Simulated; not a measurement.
CH4SeSi at 11 levels of theory: results, times and hardware

CH4SeSi (SMILES C1[SiH2][Se]1) has 7 atoms, and is taken here as neutral and with spin multiplicity 1. A run at the CCSD(T)/def2-TZVPP level (177 basis functions) finished in 50 s, on 2 threads of an Arm Neoverse V1. Every run below took under a minute.

Neighbour distances include: Si–Se 2.22 Å, C–Se 2.02 Å, Si–C 1.84 Å, Si–H 1.48 Å. Single points, computed with an electronic-structure code. Each run used 2 threads of an Arm Neoverse V1.

Method     Basis                       Energy (hartree)  Correlation energy (hartree)  HOMO–LUMO gap (eV)  Dipole (D)  Wall time  Notes
LDA        def2-TZVPP (177 functions)  −2726.61229       –                             4.05                –           1.2 s
BLYP-D4    def2-TZVPP (177 functions)  −2731.59942       –                             4.09                –           2.3 s
B97M-V     def2-TZVPP (177 functions)  −2731.06927       –                             4.70                –           9.5 s
r²SCAN-D4  def2-TZVPP (177 functions)  −2731.51900       –                             4.64                1.73        5.5 s      also forces
HSE06-D4   def2-TZVPP (177 functions)  −2731.12321       –                             5.32                –           3.4 s
LC-ωPBE    def2-TZVPP (177 functions)  −2731.13064       –                             10.80               –           2.5 s
PBE0-D4    def2-TZVPP (177 functions)  −2731.12956       –                             6.08                –           3.2 s
B2PLYP     def2-TZVPP (177 functions)  −2731.04053       –                             –                   –           5.5 s      15 frozen orbitals
MP2        def2-QZVPP (336 functions)  −2729.93783       −0.88704                      –                   –           18 s       15 frozen orbitals
RPA@PBE    def2-TZVPP (177 functions)  −2729.87360       −0.92405                      –                   –           4.2 s      15 frozen orbitals
CCSD(T)    def2-TZVPP (177 functions)  −2729.60877       −0.61598                      –                   –           50 s       15 frozen orbitals

At the same numerical settings on the same kind of machine, B2PLYP/def2-TZVPP took about 4.4 times as long as LDA/def2-TZVPP, RPA@PBE/def2-TZVPP about 3.3 times and CCSD(T)/def2-TZVPP about 40 times. No ratio to LDA/def2-TZVPP is drawn for r²SCAN-D4/def2-TZVPP or MP2/def2-QZVPP, since the runs differ in settings.

The CCSD(T)/def2-TZVPP run was launched with:
    dft run in.yaml --threads 2 --pin off --events-out ev --progress --plain --max-ram 4352MiB

Each time is the wall time of a single run on a shared host, where other jobs can slow it. The program was a development build of December 2026, and later builds may differ in speed. Unless noted, its times include a search for a lower state from other starts. Results belong to these settings; their convergence is not shown here.
